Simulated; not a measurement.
Ag3Cl4 at 8 levels of theory: results, times and hardware

Ag3Cl4 has 7 atoms, and is taken here with a charge of −1 and with spin multiplicity 1. A run at the RPA@PBE/def2-TZVPD level (304 basis functions) took 21 s, on 4 threads of an Arm Neoverse V2, building on an earlier run. Every run below took under a minute.

Neighbour distances: Ag–Ag 2.92 Å, Ag–Cl 2.52 to 2.79 Å. Single points, run with an electronic-structure code. Settings: no search from other starts. Each run used 4 threads of an Arm Neoverse V2.

Method      Basis                       Energy (hartree)  Correlation energy (hartree)  HOMO–LUMO gap (eV)  Wall time  Notes
PBE-D4      def2-TZVPD (304 functions)  −2281.50927       –                             2.89                8.0 s      core potential; started from an earlier run; also forces
r²SCAN-D4   def2-TZVPD (304 functions)  −2282.25616       –                             3.38                16 s       core potential; started from an earlier run
HF          STO-3G (117 functions)      −17258.37977      –                             9.75                2.8 s
HSE06-D4    def2-TZVPD (304 functions)  −2281.56607       –                             4.23                13 s       core potential; started from an earlier run
PBE0-D4     def2-TZVPD (304 functions)  −2281.60074       –                             4.98                15 s       core potential; started from an earlier run
r²SCAN0-D4  def2-TZVPD (304 functions)  −2282.12263       –                             5.32                22 s       core potential; started from an earlier run
MP2         def2-TZVPD (304 functions)  −2278.98639       −2.23030                      –                   13 s       20 frozen orbitals; core potential; started from an earlier run
RPA@PBE     def2-TZVPD (304 functions)  −2279.77636       −3.15924                      –                   21 s       20 frozen orbitals; core potential; started from an earlier run

No ratio to PBE-D4/def2-TZVPD is drawn for the higher levels, since the runs differ in settings.

The RPA@PBE/def2-TZVPD run was launched with:
    dft run in.yaml --threads 4 --pin off --events-out ev --progress --plain --max-ram 4787MiB

Times are wall-clock times, each measured once on a shared host, where other jobs can slow it. The program was a development build of December 2026, and later builds may differ in speed. The results hold for the settings shown, and need not be converged.
